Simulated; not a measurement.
# What PBE0 and CCSD(T) cost for BSi2H2OCl

BSi2H2OCl (SMILES Cl[Si]12[BH2-][Si]1=[O+]2) has 7 atoms, and is taken here as neutral and with spin multiplicity 1. A run at the CCSD(T)/def2-SVP level (92 basis functions) needed 7.5 s, on 1 thread of an Arm Neoverse V1. Every run below took under a minute.

Neighbour distances include: Si–Cl 2.09 Å, Si–Si 2.46 Å, Si–O 1.70 to 1.72 Å, B–Si 1.99 to 2.12 Å. Single points, run with an electronic-structure code. Hardware for each run: 1 thread of an Arm Neoverse V1.
- PBE0 (def2-TZVPD, 227 functions; also forces): 18 s; energy −1140.08432 hartree, HOMO–LUMO gap 3.86 eV, dipole 1.04 D
- MP2 (def2-TZVPP, 216 functions; 17 frozen orbitals): 9.6 s; energy −1138.93397 hartree, correlation energy −0.75361 hartree
- CCSD(T) (def2-SVP, 92 functions; 17 frozen orbitals): 7.5 s; energy −1138.33817 hartree, correlation energy −0.65365 hartree

No ratio to PBE0/def2-TZVPD is drawn for MP2/def2-TZVPP or CCSD(T)/def2-SVP, since the runs differ in settings.

The CCSD(T)/def2-SVP run was launched with `dft run input.yaml --threads 1 --pin off --max-ram 2610MiB --events-out events.jsonl --progress --plain --runs-dir runs`.

Times are wall-clock times, each measured once on a host shared with other jobs, which makes it rough. The program was a development build of December 2026, and later builds may differ in speed. Unless noted, its times include a search for a lower state from other starts. Results belong to these settings; their convergence is not shown here.
